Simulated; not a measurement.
Ta4In: results and run times by method

The system is a crystal of composition Ta4In. A run at the r²SCAN level (5 atoms, 12×12×12 k mesh) finished in 45 s, on 1 thread of an AMD EPYC 9R45 (Zen 5). Every run below took under five minutes.

Cell: 5 atoms, space group Fmmm, edges of 11.948, 11.839 and 2.915 Å, angles of 85.1°, 80.8° and 14.1°, 18.95 Å³ per atom. Single points with forces and stress, computed with an electronic-structure code. Settings: a 12×12×12 k mesh; no spin polarisation. Each run used 1 thread of an AMD EPYC 9R45 (Zen 5).

Method  Basis        Gap (eV)  Pressure (GPa)  Largest force (eV/Å)  Wall time  Notes
PBE     PAW, 420 eV  none      0.0             0.002                 1.8 min    also bands on a path, DOS, Bader charges, populations and fields on a grid
r²SCAN  PAW, 500 eV  none      −2.6            0.033                 45 s

No ratio is drawn from the two times, since the runs differ in settings.

The r²SCAN run was launched with:
    dft run input.yaml --threads 1 --pin off --max-ram 2560MiB --backend cpu --events-out ev --progress --plain --runs-dir out

Each time is the wall time of a single run on a shared host, where other jobs can slow it. The times of the program are those of a development build of December 2026. Results belong to these settings; their convergence is not shown here.
